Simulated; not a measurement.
How long does HSE06 take for NaHf31O64?

The system is a supercell of composition NaHf31O64 with a charge of −3 per cell. A relaxation of the atoms at the HSE06 level (96 atoms, 1×1×1 shifted k mesh) finished in 88 s, on one NVIDIA GB200 GPU and 8 threads of an Arm Neoverse V2.

Starting cell: 96 atoms, edges of 10.192, 10.353 and 10.541 Å, angles of 90°, 99.6° and 90°, 11.42 Å³ per atom. Relaxation of the atoms, computed with an electronic-structure code. Further output: populations and analysis of states. Settings: plane waves to 420 eV with PAW; a 1×1×1 shifted k mesh; no spin polarisation; symmetry off. HSE06 took 88 s on one NVIDIA GB200 GPU and 8 threads of an Arm Neoverse V2. Result: gap 5.90 eV.

Another structure of this composition, at the start: 96 atoms, edges of 10.457, 10.035 and 10.083 Å, angles of 90°, 11.02 Å³ per atom. Relaxation of the atoms, computed with an electronic-structure code. Further output: populations. Settings: plane waves to 420 eV with PAW; a 1×1×1 shifted k mesh; no spin polarisation; symmetry off. PBEsol took 12 s on one NVIDIA GB300 GPU and 8 threads of an Arm Neoverse V2. Result: gap 4.35 eV.

The HSE06 run was launched with:
    dft run in.yaml --threads 8 --pin off --max-ram 118750MiB --runs-dir r --events-out ev --progress --plain --backend cuda --devices 0, --max-vram 170GiB

Times are wall-clock times, each measured once on a host shared with other jobs, which makes it rough. Other jobs may have used the GPU too. The times of the program are those of a development build of December 2026. Gaps lie between the cell's highest filled and lowest empty level on the k mesh. Results belong to these settings; their convergence is not shown here.
